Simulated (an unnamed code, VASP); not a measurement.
# The cost of calculations on CaMg8Al15O32

The system is a supercell of composition CaMg8Al15O32. A run at the HSE06 level (56 atoms, 1×1×1 shifted k mesh) needed 60 s in the unnamed code, on one NVIDIA H100 GPU and 2 threads of an AMD EPYC 7R13 (Zen 3).

Cell: 56 atoms, edges of 8.106 Å, angles of 90°, 9.51 Å³ per atom. Single point with forces, populations and analysis of states, computed with the unnamed code. Settings: plane waves to 420 eV with PAW; a 1×1×1 shifted k mesh; spin-polarised; symmetry off. HSE06 took 60 s on one NVIDIA H100 GPU and 2 threads of an AMD EPYC 7R13 (Zen 3). Result: gap 0.38 eV, largest force 0.200 eV/Å, net moment 1.00 μB.

At one k point in this cell, the results of HSE06 may be off.

Starting cell: 56 atoms, edges of 8.106 Å, angles of 90°, 9.51 Å³ per atom. Its atoms' positions may differ from those above. Relaxation of the atoms, run with VASP 6.6.1. Further output: populations. Settings: plane waves to 520 eV with PAW (Al, Ca_sv, Mg, O); a 1×1×1 shifted k mesh; spin-polarised; symmetry off; PBEsol. Result: net moment 0.83 μB.

The HSE06 run was launched with `dft run in.yaml --threads 2 --pin off --max-ram 30400MiB --runs-dir r --events-out ev --progress --plain --backend cuda --devices 0, --max-vram 18GiB`.

Each time is the wall time of a single run on a host shared with other jobs, which makes it rough. Other jobs may have used the GPU too. The unnamed code was a development build of December 2026, and later builds may differ in speed. With spin, its times can include a search for a lower state. Gaps lie between the cell's highest filled and lowest empty level on the k mesh. The 1×1×1 mesh is coarse, and a denser one would cost more. The results hold for the settings shown, and need not be converged.
